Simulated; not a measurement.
# How long does r²SCAN take for C2H5B2?

C2H5B2 (SMILES BC1=C[BH2-]1) has 9 atoms, and is taken here with a charge of −1 and with spin multiplicity 1. A run at the r²SCAN-D4/def2-SVPD level (120 basis functions) needed 3.3 s, on 2 threads of an Arm Neoverse N1. Every run below took under ten seconds.

Neighbour distances: C–C 1.31 Å, B–C 1.45 to 1.75 Å, C–H 1.09 Å, B–H 1.20 to 1.21 Å. Single points, computed with an electronic-structure code. Each one ran with 2 threads of an Arm Neoverse N1.

| Method | Basis | Energy (hartree) | HOMO–LUMO gap (eV) | Wall time | Notes |
| --- | --- | --- | --- | --- | --- |
| r²SCAN-D4 | def2-SVPD (120 functions) | −128.69951 | 4.03 | 3.3 s | no search from other starts |
| HF | STO-3G (25 functions) | −126.24767 | – | 0.18 s |  |

No cost ratio is given, since the runs differ in settings.

The r²SCAN-D4/def2-SVPD run was launched with `dft run input.yaml --threads 2 --pin off --max-ram 4350MiB --events-out events.jsonl --progress --plain --runs-dir runs`.

Times are wall-clock times, each measured once on a host shared with other jobs, which makes it rough. The times of the program are those of a development build of December 2026. Unless noted, its times include a search for a lower state from other starts. The results hold for the settings shown, and need not be converged.
